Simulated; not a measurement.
The cost of calculations on C5H15N3Si

C5H15N3Si has 24 atoms, and is taken here as neutral and with spin multiplicity 3, which need not be its ground state. A run at the PBE0-D4/def2-TZVP level (375 basis functions) took 20 s, on 4 threads of an Intel Xeon at 2.6 GHz. Every run below took under a minute.

Neighbour distances include: Si–N 1.75 Å, Si–C 1.88 Å, C–N 1.45 Å, C–C 1.35 Å. Single points, run with an electronic-structure code. Settings: def2-TZVP (375 functions); unrestricted; no search from other starts. Hardware for each run: 4 threads of an Intel Xeon at 2.6 GHz.

Method     Energy (hartree)  Wall time  Notes
PBE-D4     −652.76054        11 s       started from an earlier run
r²SCAN-D4  −653.13720        17 s       started from an earlier run
PBE0-D4    −652.82709        20 s

No ratio to PBE-D4 is drawn for r²SCAN-D4 or PBE0-D4, because of different settings or a start from an earlier run.

The PBE0-D4 run was launched with:
    dft run in.yaml --threads 4 --pin off --events-out ev --progress --plain --max-ram 6963MiB

Each time is the wall time of a single run on a shared host, where other jobs can slow it. The program was a development build of December 2026, and later builds may differ in speed. Results belong to these settings; their convergence is not shown here.
